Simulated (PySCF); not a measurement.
C7H8BN3O2S: results and run times by method

C7H8BN3O2S (SMILES CC1=NN(C(N)=O)B(O)c2ccsc21) has 22 atoms, and is taken here as neutral and with spin multiplicity 1. An NMR calculation at the PBE0/pcSseg-1 level (285 basis functions) took 93 s in PySCF, on 1 thread of an Arm Neoverse V2. Every run below took under five minutes.

Neighbour distances include: C–S 1.72 to 1.73 Å, N–N 1.36 Å, C–O 1.22 Å, C–N 1.29 to 1.41 Å. NMR calculations, computed with PySCF 2.14.0 (with in-house routines). Settings: pcSseg-1 (285 functions); density fitting. Each one ran with 1 thread of an Arm Neoverse V2.

Method     Mean C shielding (ppm)  Mean H shielding (ppm)  HOMO–LUMO gap (eV)  Wall time  Notes
CAM-B3LYP  49.9                    25.72                   7.25                1.9 min
PBE0       55.7                    25.63                   5.05                93 s       also field gradients

No ratio is drawn from the two times, since the runs differ in settings.

Each time is the wall time of a single run on a host shared with other jobs, which makes it rough. The results hold for the settings shown, and need not be converged.
